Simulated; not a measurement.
How long does CCSD(T) take for CH4LiN?

CH4LiN (SMILES [Li][NH]C) has 7 atoms, and is taken here as neutral and with spin multiplicity 1. A run at the CCSD(T)/def2-TZVPP level (137 basis functions) finished in 7.0 s, on 2 threads of an AMD EPYC 7B13 (Zen 3). Every run below took under ten seconds.

Neighbour distances: C–N 1.44 Å, Li–N 1.73 Å, N–H 1.01 Å, C–H 1.10 Å. Single points, run with an electronic-structure code. Settings: def2-TZVPP (137 functions). Hardware for each run: 2 threads of an AMD EPYC 7B13 (Zen 3).

Method     Energy (hartree)  Correlation energy (hartree)  HOMO–LUMO gap (eV)  Wall time  Notes
PBE-D4     −102.66381        –                             –                   0.95 s
r²SCAN-D4  −102.74549        –                             –                   1.9 s
B3LYP-D4   −102.82935        –                             –                   1.5 s
PBE0-D4    −102.67598        –                             3.29                1.1 s
ωB97M-V    −102.75195        –                             –                   4.2 s
CCSD(T)    −102.59614        −0.48476                      –                   7.0 s      2 frozen orbitals

At the same numerical settings on the same kind of machine, ωB97M-V took about 2.3 times as long as r²SCAN-D4, and CCSD(T) about 3.8 times.

The CCSD(T) run was launched with:
    dft run in.yaml --threads 2 --pin off --events-out ev --progress --plain --max-ram 4352MiB

Times are wall-clock times, each measured once on a shared host, where other jobs can slow it. The program was a development build of December 2026, and later builds may differ in speed. Unless noted, its times include a search for a lower state from other starts. Results belong to these settings; their convergence is not shown here.
